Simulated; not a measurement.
# Timings for Cu5Al: PBE and r²SCAN

The system is a crystal of composition Cu5Al. A run at the r²SCAN level (6 atoms, 14×12×6 k mesh) took 2.2 min, on 4 threads of an Intel Xeon Platinum 8259CL (Cascade Lake).

Cell: 6 atoms, space group Pmmm, edges of 2.655, 3.576 and 7.835 Å, angles of 90°, 12.40 Å³ per atom. Single points with forces, stress, bands on a path, DOS, Bader charges and populations, computed with an electronic-structure code. Settings: a 14×12×6 k mesh; no spin polarisation. Each one ran with 4 threads of an Intel Xeon Platinum 8259CL (Cascade Lake).

| Method | Basis | Gap (eV) | Pressure (GPa) | Largest force (eV/Å) | Wall time | Notes |
| --- | --- | --- | --- | --- | --- | --- |
| PBE | PAW, 420 eV | none | 0.0 | 0.001 | 80 s |  |
| r²SCAN | PAW, 500 eV | none | −5.5 | 0.059 | 2.2 min | also fields on a grid |

No cost ratio is given, since the runs differ in settings.

The r²SCAN run was launched with `dft run input.yaml --threads 4 --pin off --max-ram 8192MiB --backend cpu --events-out ev --progress --plain --runs-dir out`.

Each time is the wall time of a single run on a host shared with other jobs, which makes it rough. The program was a development build of December 2026, and later builds may differ in speed. Results belong to these settings; their convergence is not shown here.
